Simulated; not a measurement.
# The cost of calculations on CuNH3F

CuNH3F has 6 atoms, and is taken here with a charge of +1 and with spin multiplicity 2. A run at the CCSD(T)/def2-TZVPP level (168 basis functions) needed 1.8 min, on 4 threads of an Arm Neoverse V1, building on an earlier run. Every run below took under five minutes.

Neighbour distances: Cu–F 1.77 Å, Cu–N 1.91 Å, N–H 1.03 Å. Single points, run with an electronic-structure code. Settings: unrestricted. Hardware for each run: 4 threads of an Arm Neoverse V1.
- PBE-D4 (def2-TZVP, 125 functions; no search from other starts; started from an earlier run): 13 s; energy −1796.32128 hartree
- r²SCAN-D4 (def2-TZVP, 125 functions; no search from other starts; started from an earlier run): 7.5 s; energy −1796.64431 hartree
- PBE0-D4 (def2-TZVP, 125 functions): 6.5 s; energy −1796.32280 hartree
- CCSD(T) (def2-TZVPP, 168 functions; 11 frozen orbitals; no search from other starts; started from an earlier run): 1.8 min; energy −1795.35170 hartree, correlation energy −0.89076 hartree

No ratio to PBE-D4/def2-TZVP is drawn for r²SCAN-D4/def2-TZVP, PBE0-D4/def2-TZVP or CCSD(T)/def2-TZVPP, because of different settings or a start from an earlier run.

The CCSD(T)/def2-TZVPP run was launched with `dft run in.yaml --threads 4 --pin off --events-out ev --progress --plain --max-ram 3916MiB`.

Each time is the wall time of a single run on a shared host, where other jobs can slow it. The times of the program are those of a development build of December 2026. Unless noted, its times include a search for a lower state from other starts. Results belong to these settings; their convergence is not shown here.
